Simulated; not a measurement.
# What HF and r²SCAN cost for CH3AlBrFSi

CH3AlBrFSi has 8 atoms, and is taken here as neutral and with spin multiplicity 1. A run at the r²SCAN-D4/def2-SVP level (111 basis functions) took 1.2 s, on 2 threads of an Intel Xeon 6975P-C (Granite Rapids). Every run below took under ten seconds.

Neighbour distances include: Al–Br 2.29 Å, Al–Si 2.52 Å, Al–F 1.66 Å, Si–C 1.76 Å. Single points, computed with an electronic-structure code. Hardware for each run: 2 threads of an Intel Xeon 6975P-C (Granite Rapids).

| Method | Basis | Energy (hartree) | HOMO–LUMO gap (eV) | Wall time | Notes |
| --- | --- | --- | --- | --- | --- |
| r²SCAN-D4 | def2-SVP (111 functions) | −3245.16470 | 2.29 | 1.2 s | no search from other starts |
| HF | STO-3G (49 functions) | −3206.46004 | – | 0.22 s |  |

No ratio is drawn from the two times, since the runs differ in settings.

The r²SCAN-D4/def2-SVP run was launched with `dft run input.yaml --threads 2 --pin off --max-ram 4350MiB --events-out events.jsonl --progress --plain --runs-dir runs`.

Times are wall-clock times, each measured once on a shared host, where other jobs can slow it. The program was a development build of December 2026, and later builds may differ in speed. Unless noted, its times include a search for a lower state from other starts. Results belong to these settings; their convergence is not shown here.
